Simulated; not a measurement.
# What PBE and HSE06 cost for MgSi47O95

The system is a supercell of composition MgSi47O95 with a charge of −1 per cell. A run at the HSE06 level (143 atoms, 1×1×1 k mesh) took 6.8 min, on 8 threads of an Intel Xeon 6975P-C (Granite Rapids), building on an earlier run. Every run below took under ten minutes.

Cell: 143 atoms, edges of 11.362, 14.372 and 14.189 Å, angles of 90°, 90° and 108.4°, 15.37 Å³ per atom. Single points with forces, computed with an electronic-structure code. Settings: a 1×1×1 k mesh; spin-polarised; total moment held. Hardware for each run: 8 threads of an Intel Xeon 6975P-C (Granite Rapids).

| Method | Basis | Gap (eV) | Largest force (eV/Å) | Net moment (μB) | Wall time | Notes |
| --- | --- | --- | --- | --- | --- | --- |
| PBE | PAW (an earlier set), 420 eV | 1.83 | 0.029 | 1.00 | 11 s | started from an earlier run |
| r²SCAN | PAW (an earlier set), 500 eV | 2.71 | 0.505 | 1.00 | 49 s |  |
| HSE06 | PAW (an earlier set), 420 eV | 3.29 | 0.608 | 1.00 | 6.8 min | started from an earlier run; also populations, field gradients and analysis of states |

No ratio to PBE is drawn for r²SCAN or HSE06, since the runs differ in settings. From PBE to HSE06 the gap goes from 1.83 to 3.29 eV.

The HSE06 run was launched with `dft run input.yaml --threads 8 --pin off --max-ram 19783MiB --backend cpu --events-out ev --progress --plain --runs-dir out`.

Each time is the wall time of a single run on a host shared with other jobs, which makes it rough. The times of the program are those of a development build of December 2026. With spin, its times can include a search for a lower state. Gaps lie between the cell's highest filled and lowest empty level on the k mesh. Results belong to these settings; their convergence is not shown here.
